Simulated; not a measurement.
# How long does r²SCAN take for SbO4?

The system is a crystal of composition SbO4. A run at the r²SCAN level (10 atoms, 6×4×10 k mesh) finished in 64 s, on 1 thread of an Intel Xeon Platinum 8259CL (Cascade Lake). Every run below took under ten minutes.

Cell: 10 atoms, space group Pnnm, edges of 5.121, 10.504 and 2.959 Å, angles of 90°, 15.92 Å³ per atom. Single points with forces and stress, computed with an electronic-structure code. Settings: a 6×4×10 k mesh; no spin polarisation. Each one ran with 1 thread of an Intel Xeon Platinum 8259CL (Cascade Lake).

| Method | Basis | Gap (eV) | Pressure (GPa) | Largest force (eV/Å) | Wall time | Notes |
| --- | --- | --- | --- | --- | --- | --- |
| PBE | PAW, 420 eV | none | 0.0 | 0.004 | 5.2 min | also bands on a path, DOS, Bader charges and populations |
| r²SCAN | PAW, 500 eV | none | −5.2 | 0.728 | 64 s |  |

No cost ratio is given, since the runs differ in settings.

The r²SCAN run was launched with `dft run input.yaml --threads 1 --pin off --max-ram 2560MiB --backend cpu --events-out ev --progress --plain --runs-dir out`.

Each time is the wall time of a single run on a shared host, where other jobs can slow it. The times of the program are those of a development build of December 2026. Results belong to these settings; their convergence is not shown here.
